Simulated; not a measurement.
# Timings for CH5MgN: PBE, CCSD(T) and more

CH5MgN has 8 atoms, and is taken here with a charge of −1 and with spin multiplicity 2. A run at the CCSD(T)/def2-TZVPD level (154 basis functions) took 65 s, on 4 threads of an Arm Neoverse V2, building on an earlier run.

Neighbour distances: Mg–N 1.90 Å, Mg–C 2.09 Å, N–H 1.01 Å, C–H 1.09 Å. Single points, computed with an electronic-structure code. Settings: def2-TZVPD (154 functions); unrestricted. Each one ran with 4 threads of an Arm Neoverse V2.
- PBE-D4 (no search from other starts; started from an earlier run): 1.7 s; energy −295.73393 hartree
- r²SCAN-D4 (no search from other starts; started from an earlier run): 3.2 s; energy −295.89541 hartree
- PBE0-D4: 4.0 s; energy −295.75871 hartree
- CCSD(T) (3 frozen orbitals; no search from other starts; started from an earlier run): 65 s; energy −295.51320 hartree, correlation energy −0.66834 hartree

No ratio to PBE-D4 is drawn for r²SCAN-D4, PBE0-D4 or CCSD(T), because of different settings or a start from an earlier run. The highest filled level lies above zero in at least one run, where the extra charge is then held only by the finite basis. The T1 diagnostic reaches 0.045, so coupled cluster is less dependable here than usual.

The CCSD(T) run was launched with `dft run in.yaml --threads 4 --pin off --events-out ev --progress --plain --max-ram 3916MiB`.

Each time is the wall time of a single run on a host shared with other jobs, which makes it rough. The program was a development build of December 2026, and later builds may differ in speed. Unless noted, its times include a search for a lower state from other starts. The results hold for the settings shown, and need not be converged.
